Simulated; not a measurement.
# ScSi63C64: results and run times by method

The system is a supercell of composition ScSi63C64. A run at the HSE06 level (128 atoms, 1×1×1 shifted k mesh) needed 96 s, on one NVIDIA H100 GPU and 4 threads of an AMD EPYC 7R13 (Zen 3), building on an earlier run. Every run below took under five minutes.

Cell: 128 atoms, edges of 12.388 Å, angles of 60°, 10.50 Å³ per atom. Single points with forces, computed with an electronic-structure code. Settings: spin-polarised; total moment held. Each one ran with one NVIDIA H100 GPU and 4 threads of an AMD EPYC 7R13 (Zen 3).

| Method | Basis | k mesh | Gap (eV) | Largest force (eV/Å) | Net moment (μB) | Wall time | Notes |
| --- | --- | --- | --- | --- | --- | --- | --- |
| PBE | PAW (an earlier set), 420 eV | 2×2×2 shifted | 0.02 | 0.250 | 1.00 | 38 s | started from an earlier run; also populations, field gradients and analysis of states |
| r²SCAN | PAW (an earlier set), 500 eV | 2×2×2 shifted | 0.09 | 0.244 | 1.00 | 15 s |  |
| HSE06 | PAW (an earlier set), 420 eV | 1×1×1 shifted | – | 0.546 | – | 96 s | started from an earlier run; also populations, field gradients and analysis of states |

No ratio to PBE is drawn for r²SCAN or HSE06, since the runs differ in settings. At one k point in this cell, the results of HSE06 may be off.

Each time is the wall time of a single run on a host shared with other jobs, which makes it rough. Other jobs may have used the GPU too. The program was a development build of December 2026, and later builds may differ in speed. With spin, its times can include a search for a lower state. Gaps lie between the cell's highest filled and lowest empty level on the k mesh. The results hold for the settings shown, and need not be converged.
